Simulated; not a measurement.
# Timings for WO4: PBE, PBE0 and more

WO4 has 5 atoms, and is taken here with a charge of −1 and with spin multiplicity 2. A run at the PBE0-D4/def2-TZVPD level (203 basis functions) finished in 8.5 s, on 4 threads of an AMD EPYC 7B13 (Zen 3), building on an earlier run. Every run below took under a minute.

Neighbour distances: W–O 1.82 to 1.97 Å, O–O 1.33 to 1.45 Å. Single points, run with an electronic-structure code. Settings: def2-TZVPD (203 functions); unrestricted; no search from other starts; core potential; started from an earlier run. Each run used 4 threads of an AMD EPYC 7B13 (Zen 3).
- PBE-D4 (also forces): 6.5 s; energy −367.78920 hartree
- r²SCAN-D4: 12 s; energy −367.91676 hartree
- HF: 6.0 s; energy −365.79387 hartree
- PBE0-D4: 8.5 s; energy −367.67852 hartree
- ωB97M-V: 28 s; energy −367.83065 hartree

No ratio to PBE-D4 is drawn for r²SCAN-D4, PBE0-D4 or ωB97M-V, since the runs differ in settings. ⟨S²⟩ of the unrestricted determinant reaches 1.68, against 0.75 for a pure spin state.

The PBE0-D4 run was launched with `dft run in.yaml --threads 4 --pin off --events-out ev --progress --plain --max-ram 4787MiB`.

Each time is the wall time of a single run on a shared host, where other jobs can slow it. The times of the program are those of a development build of December 2026. The results hold for the settings shown, and need not be converged.
